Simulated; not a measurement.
# CH9AlGaNO: results and run times by method

CH9AlGaNO has 14 atoms, and is taken here as neutral and with spin multiplicity 1. A run at the r²SCAN-D4/def2-SVP level (137 basis functions) finished in 4.5 s, on 2 threads of an Intel Xeon at 2.5 GHz (Skylake/Cascade Lake). Every run below took under ten seconds.

Neighbour distances include: Ga–Al 2.65 Å, Ga–N 2.00 Å, Al–O 1.64 Å, Al–N 1.97 Å. Single points, computed with an electronic-structure code. Each one ran with 2 threads of an Intel Xeon at 2.5 GHz (Skylake/Cascade Lake).
- r²SCAN-D4 (def2-SVP, 137 functions; no search from other starts): 4.5 s; energy −2340.27422 hartree
- HF (STO-3G, 51 functions): 0.83 s; energy −2310.18967 hartree

No cost ratio is given, since the runs differ in settings.

The r²SCAN-D4/def2-SVP run was launched with `dft run input.yaml --threads 2 --pin off --max-ram 4350MiB --events-out events.jsonl --progress --plain --runs-dir runs`.

Each time is the wall time of a single run on a shared host, where other jobs can slow it. The times of the program are those of a development build of December 2026. Unless noted, its times include a search for a lower state from other starts. Results belong to these settings; their convergence is not shown here.
